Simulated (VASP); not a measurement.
How long does r²SCAN take for Mg2Ag?

The system is a crystal of composition Mg2Ag. A relaxation of cell and atoms at the r²SCAN level (3 atoms, 8×8×7 k mesh) took 14 min in VASP, with 1 MPI rank on an AMD EPYC 9R14 (Zen 4).

Starting cell: 3 atoms, space group P6/mmm, edges of 4.057, 4.057 and 3.961 Å, angles of 90°, 90° and 120°, 18.82 Å³ per atom. Relaxations of cell and atoms, computed with VASP 6.6.1. Settings: plane waves to 600 eV with PAW (Ag, Mg); an 8×8×7 k mesh; no spin polarisation. Each one ran with 1 MPI rank on an AMD EPYC 9R14 (Zen 4).

Method  Relaxed volume (Å³/atom)  Gap (eV)  Wall time
AM05    18.90                     none      3.6 min
PBE     19.58                     none      3.8 min
r²SCAN  19.01                     none      14 min

No ratio to PBE is drawn for r²SCAN, since the runs differ in settings. The cell relaxes to 19.01 Å³ per atom with r²SCAN, against 19.58 with PBE.

The r²SCAN run was launched with:
    mpirun -np 1 vasp_std > vasp.out

Each time is the wall time of a single run on a host shared with other jobs, which makes it rough. Results belong to these settings; their convergence is not shown here.
